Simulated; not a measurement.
# What r²SCAN and CCSD(T) cost for C2F2O

C2F2O (SMILES FC1(F)[C]O1) has 5 atoms, and is taken here as neutral and with spin multiplicity 1. A run at the CCSD(T)/def2-TZVPP level (155 basis functions) finished in 91 s, on 1 thread of an Intel Xeon at 2.5 GHz (Skylake/Cascade Lake). Every run below took under five minutes.

Neighbour distances: C–F 1.33 Å, C–O 1.29 to 1.39 Å, C–C 1.46 Å. Single points, run with an electronic-structure code. Each one ran with 1 thread of an Intel Xeon at 2.5 GHz (Skylake/Cascade Lake).
- r²SCAN-D4 (def2-SVP, 70 functions; no search from other starts): 2.1 s; energy −350.54301 hartree
- HF (STO-3G, 25 functions): 0.31 s; energy −344.58488 hartree

No cost ratio is given, since the runs differ in settings.

Another geometry was used too. Neighbour distances: C–F 1.33 Å, C–O 1.34 to 1.41 Å, C–C 1.48 Å. Single point, run with an electronic-structure code. Settings: def2-TZVPP (155 functions). CCSD(T) (5 frozen orbitals) took 91 s on 1 thread of an Intel Xeon at 2.5 GHz (Skylake/Cascade Lake). Result: energy −350.54384 hartree, correlation energy −1.05756 hartree.

The CCSD(T)/def2-TZVPP run was launched with `dft run input.yaml --threads 1 --pin off --max-ram 2610MiB --events-out events.jsonl --progress --plain --runs-dir runs`.

Each time is the wall time of a single run on a shared host, where other jobs can slow it. The program was a development build of December 2026, and later builds may differ in speed. Unless noted, its times include a search for a lower state from other starts. Results belong to these settings; their convergence is not shown here.
